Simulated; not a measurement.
# SnPNH6F at 2 levels of theory: results, times and hardware

SnPNH6F (SMILES [NH3+][SnH2][PH]F) has 10 atoms, and is taken here with a charge of +1 and with spin multiplicity 1. A run at the r²SCAN-D4/def2-SVP level (102 basis functions) needed 2.1 s, on 2 threads of an Intel Xeon Platinum 8375C (Ice Lake). Every run below took under ten seconds.

Neighbour distances include: Sn–P 2.57 Å, Sn–N 2.36 Å, P–F 1.61 Å, Sn–H 1.72 to 1.75 Å. Single points, computed with an electronic-structure code. Hardware for each run: 2 threads of an Intel Xeon Platinum 8375C (Ice Lake).
- r²SCAN-D4 (def2-SVP, 102 functions; no search from other starts; core potential): 2.1 s; energy −713.36305 hartree, HOMO–LUMO gap 3.96 eV
- HF (STO-3G, 52 functions): 0.79 s; energy −6455.36437 hartree

No cost ratio is given, since the runs differ in settings.

The r²SCAN-D4/def2-SVP run was launched with `dft run input.yaml --threads 2 --pin off --max-ram 4350MiB --events-out events.jsonl --progress --plain --runs-dir runs`.

Times are wall-clock times, each measured once on a host shared with other jobs, which makes it rough. The program was a development build of December 2026, and later builds may differ in speed. Unless noted, its times include a search for a lower state from other starts. Results belong to these settings; their convergence is not shown here.
